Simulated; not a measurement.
# SnH5S at 6 levels of theory: results, times and hardware

SnH5S (SMILES [SH2+][SnH3]) has 7 atoms, and is taken here with a charge of +1 and with spin multiplicity 1. A run at the CCSD(T)/def2-TZVPP level (162 basis functions) finished in 19 s, on 2 threads of an Intel Xeon at 2.8 GHz. Every run below took under a minute.

Neighbour distances: Sn–S 2.62 Å, Sn–H 1.69 Å, S–H 1.35 Å. Single points, computed with an electronic-structure code. Settings: def2-TZVPP (162 functions); core potential. Each run used 2 threads of an Intel Xeon at 2.8 GHz.

| Method | Energy (hartree) | Correlation energy (hartree) | HOMO–LUMO gap (eV) | Wall time | Notes |
| --- | --- | --- | --- | --- | --- |
| PBE-D4 | −615.04313 | – | – | 1.3 s |  |
| r²SCAN-D4 | −615.27585 | – | – | 2.4 s |  |
| B3LYP-D4 | −615.32933 | – | – | 2.1 s |  |
| PBE0-D4 | −615.09045 | – | 8.14 | 2.0 s |  |
| ωB97M-V | −615.13483 | – | – | 5.5 s |  |
| CCSD(T) | −614.10765 | −0.56243 | – | 19 s | 9 frozen orbitals |

With matching settings and hardware, r²SCAN-D4 took about 1.8 times as long as PBE-D4, ωB97M-V about 4.2 times and CCSD(T) about 14 times.

The CCSD(T) run was launched with `dft run in.yaml --threads 2 --pin off --events-out ev --progress --plain --max-ram 4352MiB`.

Each time is the wall time of a single run on a host shared with other jobs, which makes it rough. The times of the program are those of a development build of December 2026. Unless noted, its times include a search for a lower state from other starts. Results belong to these settings; their convergence is not shown here.
